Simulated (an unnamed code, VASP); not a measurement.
# What PBE and HSE06 cost for NaCaF3

The system is a crystal of composition NaCaF3. A run at the HSE06 level (5 atoms, 4×4×4 k mesh) needed 8.2 s in the unnamed code, on 4 threads of an Arm Neoverse V2.

Cell: 5 atoms, space group Pm-3m, edges of 4.381 Å, angles of 90°, 16.81 Å³ per atom. Single points with forces and stress, run with the unnamed code. Settings: no spin polarisation.

| Method | Basis | k mesh | Gap (eV) | Pressure (GPa) | Wall time | Hardware | Notes |
| --- | --- | --- | --- | --- | --- | --- | --- |
| PBE | PAW, 420 eV | 4×4×4 | 5.10 | 1.8 | 0.53 s | 4 threads, Arm Neoverse V2 | also fields on a grid |
| r²SCAN | PAW, 500 eV | 6×6×6 | 5.93 | 0.0 | 2.3 s | 2 threads, AMD EPYC 7R43 (Zen 3) |  |
| HSE06 | PAW, 420 eV | 4×4×4 | 7.10 | 0.8 | 8.2 s | 4 threads, Arm Neoverse V2 |  |

No ratio to PBE is drawn for r²SCAN or HSE06, since the runs differ in hardware or settings. From PBE to HSE06 the gap goes from 5.10 to 7.10 eV.

The cell is the same as above. Single points, computed with VASP 6.6.1. Settings: no spin polarisation.

| Method | Basis | k mesh | Gap (eV) | Pressure (GPa) | Hardware | Notes |
| --- | --- | --- | --- | --- | --- | --- |
| PBE | PAW (Ca_sv, F, Na_sv), 970 eV | 6×6×6 | 5.10 | 2.0 | 1 MPI rank, Intel Xeon 6975P-C (Granite Rapids) | also fields on a grid |
| r²SCAN | PAW (Ca_sv, F, Na_pv), 520 eV | 6×6×6 | 5.93 | 0.5 | 1 MPI rank, Intel Xeon 6975P-C (Granite Rapids) |  |
| HSE06 | PAW (Ca_sv, F, Na_pv), 520 eV | 4×4×4 | 7.08 | 1.1 | 1 MPI rank, Intel Xeon (Emerald Rapids) | PRECFOCK = Fast |

Starting cell: 5 atoms, space group Pm-3m, edges of 4.371 Å, angles of 90°, 16.70 Å³ per atom. Relaxation of cell and atoms, run with the unnamed code. Settings: plane waves to 500 eV with PAW; a 6×6×6 k mesh; no spin polarisation. r²SCAN+rVV10 took 12 s on 2 threads of an AMD EPYC 7R13 (Zen 3). Result: relaxed volume 16.64 Å³/atom, gap 5.85 eV.

The HSE06 (unnamed code) run was launched with `dft run input.yaml --threads 4 --pin off --max-ram 4608MiB --backend cpu --events-out ev --progress --plain --runs-dir out`.

Each time is the wall time of a single run on a host shared with other jobs, which makes it rough. The unnamed code was a development build of December 2026, and later builds may differ in speed. Gaps are read on the k mesh, which can miss the band edges. The results hold for the settings shown, and need not be converged.
